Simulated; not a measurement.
# What HF and r²SCAN cost for C3H13BNP

C3H13BNP (SMILES CC(C)N[BH2-][PH3+]) has 19 atoms, and is taken here as neutral and with spin multiplicity 1. A run at the r²SCAN-D4/def2-SVP level (153 basis functions) needed 2.3 s, on 4 threads of an Arm Neoverse V1. Every run below took under ten seconds.

Neighbour distances include: B–P 1.97 Å, C–N 1.46 Å, C–C 1.53 Å, B–N 1.53 Å. Single points, run with an electronic-structure code. Each run used 4 threads of an Arm Neoverse V1.
- r²SCAN-D4 (def2-SVP, 153 functions; no search from other starts): 2.3 s; energy −542.67267 hartree
- HF (STO-3G, 47 functions): 0.20 s; energy −534.80286 hartree

No cost ratio is given, since the runs differ in settings.

The r²SCAN-D4/def2-SVP run was launched with `dft run input.yaml --threads 4 --pin off --max-ram 7830MiB --events-out events.jsonl --progress --plain --runs-dir runs`.

Times are wall-clock times, each measured once on a shared host, where other jobs can slow it. The program was a development build of December 2026, and later builds may differ in speed. Unless noted, its times include a search for a lower state from other starts. Results belong to these settings; their convergence is not shown here.
